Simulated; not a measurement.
# The cost of calculations on HfB5C2

The system is a crystal of composition HfB5C2. A run at the r²SCAN level (8 atoms, 12×12×4 k mesh) finished in 23 s, on 1 thread of an AMD EPYC 9R45 (Zen 5). Every run below took under five minutes.

Cell: 8 atoms, space group Cm, edges of 3.052, 3.052 and 7.827 Å, angles of 100°, 100° and 64.4°, 8.04 Å³ per atom. Single points with forces and stress, run with an electronic-structure code. Settings: a 12×12×4 k mesh; no spin polarisation. Each one ran with 1 thread of an AMD EPYC 9R45 (Zen 5).

| Method | Basis | Gap (eV) | Pressure (GPa) | Largest force (eV/Å) | Wall time | Notes |
| --- | --- | --- | --- | --- | --- | --- |
| PBE | PAW, 420 eV | none | 0.0 | 0.006 | 2.0 min | also bands on a path, DOS, Bader charges, populations and fields on a grid |
| r²SCAN | PAW, 500 eV | none | −1.8 | 0.230 | 23 s |  |

No ratio is drawn from the two times, since the runs differ in settings.

The r²SCAN run was launched with `dft run input.yaml --threads 1 --pin off --max-ram 2560MiB --backend cpu --events-out ev --progress --plain --runs-dir out`.

Times are wall-clock times, each measured once on a shared host, where other jobs can slow it. The times of the program are those of a development build of December 2026. The results hold for the settings shown, and need not be converged.
